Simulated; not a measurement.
# B2H4O2Cl2 at 2 levels of theory: results, times and hardware

B2H4O2Cl2 (SMILES Cl.OBOBCl) has 10 atoms, and is taken here as neutral and with spin multiplicity 1. A run at the r²SCAN-D4/def2-SVP level (112 basis functions) took 2.2 s, on 2 threads of an Arm Neoverse V1. Every run below took under ten seconds.

Neighbour distances include: B–Cl 1.73 Å, B–O 1.30 to 1.36 Å, Cl–H 1.29 Å, O–H 0.96 Å. No bond of normal length joins B2H3O2Cl and HCl, which come within 1.78 Å. Single points, run with an electronic-structure code. Each run used 2 threads of an Arm Neoverse V1.
- r²SCAN-D4 (def2-SVP, 112 functions; no search from other starts): 2.2 s; energy −1122.53325 hartree, HOMO–LUMO gap 6.34 eV
- HF (STO-3G, 42 functions): 0.20 s; energy −1108.10546 hartree

No cost ratio is given, since the runs differ in settings.

The r²SCAN-D4/def2-SVP run was launched with `dft run input.yaml --threads 2 --pin off --max-ram 5220MiB --events-out events.jsonl --progress --plain --runs-dir runs`.

Each time is the wall time of a single run on a host shared with other jobs, which makes it rough. The times of the program are those of a development build of December 2026. Unless noted, its times include a search for a lower state from other starts. Results belong to these settings; their convergence is not shown here.
